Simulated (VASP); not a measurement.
# How long does HSE06 take for Ge6Si12?

The system is an interface cell of composition Ge6Si12. A run at the HSE06 level (18 atoms, 4×4×1 k mesh) finished in 48 min in VASP, on one NVIDIA H100 GPU and 4 MPI ranks on an AMD EPYC 7R13 (Zen 3).

Cell: 18 atoms, edges of 3.842, 3.842 and 28.761 Å, angles of 90°, 90° and 120°. Single points with forces and stress, computed with VASP 6.6.1. Settings: no spin polarisation.
- PBEsol (plane waves to 410 eV with PAW (Ge_d, Si); 6×6×1 mesh; also fields on a grid): 3.7 min with 1 MPI rank on an Intel Xeon (Emerald Rapids); gap 0.14 eV, largest force 0.050 eV/Å
- r²SCAN (plane waves to 450 eV with PAW (Ge_d, Si); 4×4×1 mesh): 11 min with 1 MPI rank on an Intel Xeon (Emerald Rapids); gap 0.35 eV, largest force 0.052 eV/Å
- HSE06 (plane waves to 410 eV with PAW (Ge_d, Si); 4×4×1 mesh; PRECFOCK = Fast): 48 min on one NVIDIA H100 GPU and 4 MPI ranks on an AMD EPYC 7R13 (Zen 3); gap 0.69 eV, largest force 0.063 eV/Å

No ratio to PBEsol is drawn for r²SCAN or HSE06, since the runs differ in hardware or settings. The times of r²SCAN and HSE06 include a first step with PBE, which took 3.6 min and 93 s. A busy host probably lengthened the run of HSE06.

Each step of the HSE06 run was launched with `mpirun -np 4 vasp_std > vasp.out`.

Times are wall-clock times, each measured once on a host shared with other jobs, which makes it rough. Other jobs may have used the GPU too. Gaps lie between the cell's highest filled and lowest empty level on the k mesh. The results hold for the settings shown, and need not be converged.
